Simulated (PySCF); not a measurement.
# Timings for C7H11N: LC-ωPBE and PBE0

C7H11N (SMILES [H]N=CC1CC2CCC12) has 19 atoms, and is taken here as neutral and with spin multiplicity 1. An NMR calculation at the PBE0/6-31++G** level (210 basis functions) finished in 42 s in PySCF, on 1 thread of an Arm Neoverse V1. Every run below took under a minute.

Neighbour distances: C–N 1.25 Å, C–C 1.49 to 1.55 Å, N–H 1.02 Å, C–H 1.09 to 1.10 Å. NMR calculations with field gradients, run with PySCF 2.14.0 (with in-house routines). Settings: density fitting. Hardware for each run: 1 thread of an Arm Neoverse V1.

| Method | Basis | Mean C shielding (ppm) | Mean H shielding (ppm) | HOMO–LUMO gap (eV) | Wall time | Notes |
| --- | --- | --- | --- | --- | --- | --- |
| LC-ωPBE | 3-21G (94 functions) | 167.7 | 29.32 | 12.65 | 14 s | continuum solvent, acetone |
| PBE0 | 6-31++G** (210 functions) | 146.6 | 27.89 | 7.05 | 42 s | also fields on a grid |

No ratio is drawn from the two times, since the runs differ in settings.

Each time is the wall time of a single run on a shared host, where other jobs can slow it. Results belong to these settings; their convergence is not shown here.
